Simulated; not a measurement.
The cost of calculations on Zn16GeS15

The system is a supercell of composition Zn16GeS15. A run at the HSE06 level (32 atoms, 1×1×1 shifted k mesh) finished in 62 s, on 8 threads of an Arm Neoverse V2, building on an earlier run. Every run below took under five minutes.

Cell: 32 atoms, edges of 9.429 Å, angles of 109.5°, 20.16 Å³ per atom. Single points with forces, computed with an electronic-structure code. Settings: a 1×1×1 shifted k mesh; no spin polarisation. Each run used 8 threads of an Arm Neoverse V2.

Method  Basis                         Gap (eV)  Largest force (eV/Å)  Wall time  Notes
LDA     PAW (an earlier set), 420 eV  0.26      0.078                 5.8 s
PBE     PAW (an earlier set), 550 eV  0.30      0.010                 8.8 s
r²SCAN  PAW (an earlier set), 500 eV  0.43      0.051                 9.7 s
HSE06   PAW (an earlier set), 420 eV  –         0.179                 62 s       started from an earlier run; also populations and analysis of states

No ratio to PBE is drawn for r²SCAN or HSE06, since the runs differ in settings. At one k point in this cell, the results of HSE06 may be off.

The HSE06 run was launched with:
    dft run input.yaml --threads 8 --pin off --max-ram 19783MiB --backend cpu --events-out ev --progress --plain --runs-dir out

Times are wall-clock times, each measured once on a host shared with other jobs, which makes it rough. The times of the program are those of a development build of December 2026. Gaps lie between the cell's highest filled and lowest empty level on the k mesh. The 1×1×1 mesh is coarse, and a denser one would cost more. The results hold for the settings shown, and need not be converged.
